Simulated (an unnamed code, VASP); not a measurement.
# How long does r²SCAN take for BaHfO3?

The system is a crystal of composition BaHfO3. A run at the r²SCAN level (10 atoms, 6×6×4 k mesh) finished in 33 s in the unnamed code, on 1 thread of an Intel Xeon Platinum 8259CL (Cascade Lake).

Starting cell: 10 atoms, space group P6_3/mmc, edges of 6.164, 6.164 and 5.178 Å, angles of 90°, 90° and 120°, 17.04 Å³ per atom. Relaxation of cell and atoms, computed with VASP 6.6.1. Settings: plane waves to 600 eV with PAW (Ba_sv, Hf_pv, O); a 3×3×4 k mesh; no spin polarisation; PBE. Result: relaxed volume 17.18 Å³/atom, gap 3.10 eV.

Another cell: 10 atoms, space group P6_3/mmc, edges of 5.980, 5.980 and 5.539 Å, angles of 90°, 90° and 120°, 17.15 Å³ per atom. Single point with forces and stress, computed with the unnamed code. Settings: plane waves to 500 eV with PAW; a 6×6×4 k mesh; no spin polarisation. r²SCAN took 33 s on 1 thread of an Intel Xeon Platinum 8259CL (Cascade Lake). Result: gap 3.53 eV, pressure −3.1 GPa, largest force 0.341 eV/Å.

The r²SCAN run was launched with `dft run input.yaml --threads 1 --pin off --max-ram 2560MiB --backend cpu --events-out ev --progress --plain --runs-dir out`.

Times are wall-clock times, each measured once on a shared host, where other jobs can slow it. The times of the unnamed code are those of a development build of December 2026. Gaps are read on the k mesh, which can miss the band edges. The results hold for the settings shown, and need not be converged.
